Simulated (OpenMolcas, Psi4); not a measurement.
# How long does CCSD(T) take for CH7GaSi?

CH7GaSi (SMILES [CH3][GaH][SiH3]) has 10 atoms, and is taken here as neutral and with spin multiplicity 3, which need not be its ground state. A run at the CCSD(T)/6-31G* level (78 basis functions) took 45 s in Psi4, on 1 thread of an Intel Xeon 6975P-C (Granite Rapids).

Neighbour distances include: Ga–Si 2.42 Å, Ga–C 1.97 Å, Ga–H 1.58 Å, Si–H 1.49 Å. Single points, computed with Psi4 1.11. Settings: 6-31G* (78 functions); unrestricted.

| Method | Energy (hartree) | Correlation energy (hartree) | Dipole (D) | Wall time | Hardware | Notes |
| --- | --- | --- | --- | --- | --- | --- |
| PBE | −2255.70106 | – | 1.65 | 58 s | 1 thread, AMD EPYC 7R43 (Zen 3) |  |
| r²SCAN | −2256.14088 | – | 1.73 | 3.0 min | 1 thread, AMD EPYC 7R43 (Zen 3) |  |
| HF | −2253.66268 | – | 2.43 | 3.9 s | 1 thread, Intel Xeon 6975P-C (Granite Rapids) |  |
| B3LYP | −2256.28427 | – | 1.77 | 47 s | 1 thread, AMD EPYC 7R43 (Zen 3) | also forces |
| HSE06 | −2255.79526 | – | 1.76 | 97 s | 1 thread, AMD EPYC 7R43 (Zen 3) |  |
| PBE0 | −2255.77880 | – | 1.77 | 64 s | 1 thread, AMD EPYC 7R43 (Zen 3) |  |
| DSD-PBEP86 | −2254.94160 | – | – | 37 s | 1 thread, Intel Xeon 6975P-C (Granite Rapids) | 15 frozen orbitals; density fitting for correlation |
| MP2 | −2254.10850 | −0.44582 | – | 5.1 s | 1 thread, Intel Xeon 6975P-C (Granite Rapids) | 15 frozen orbitals |
| MP3 | −2254.11609 | −0.45340 | – | 8.4 s | 1 thread, Intel Xeon 6975P-C (Granite Rapids) | 15 frozen orbitals |
| CCSD | −2254.13975 | −0.47707 | – | 26 s | 1 thread, Intel Xeon 6975P-C (Granite Rapids) | 15 frozen orbitals |
| CCSD(T) | −2254.15264 | −0.48996 | – | 45 s | 1 thread, Intel Xeon 6975P-C (Granite Rapids) | 15 frozen orbitals |

With matching settings and hardware, PBE0 took about 0.35 times as long as r²SCAN. A ratio under one can come from fewer iterations or a quieter host. No ratio to r²SCAN is drawn for the other higher levels, because of different hardware or settings or possibly different loads on the hosts. MP2 gives 91 % of the correlation energy of CCSD(T).

The geometry is the same as above. Single points, computed with OpenMolcas 26.06. Settings: 6-31G* (78 functions). Each run used 1 thread of an Intel Xeon 6975P-C (Granite Rapids).

| Method | Energy (hartree) | Dipole (D) | Notes |
| --- | --- | --- | --- |
| PBE | −2255.70106 | 1.65 | unrestricted |
| r²SCAN | −2256.14096 | 1.73 | unrestricted |
| HF | −2253.66268 | 2.43 | unrestricted |
| PBE0 | −2255.77880 | 1.77 | unrestricted |
| CCSD(T) | −2254.15260 | – | 15 frozen orbitals; restricted open-shell |

The CCSD(T) (Psi4) run was launched with `python run.py`.

Times are wall-clock times, each measured once on a host shared with other jobs, which makes it rough. The results hold for the settings shown, and need not be converged.
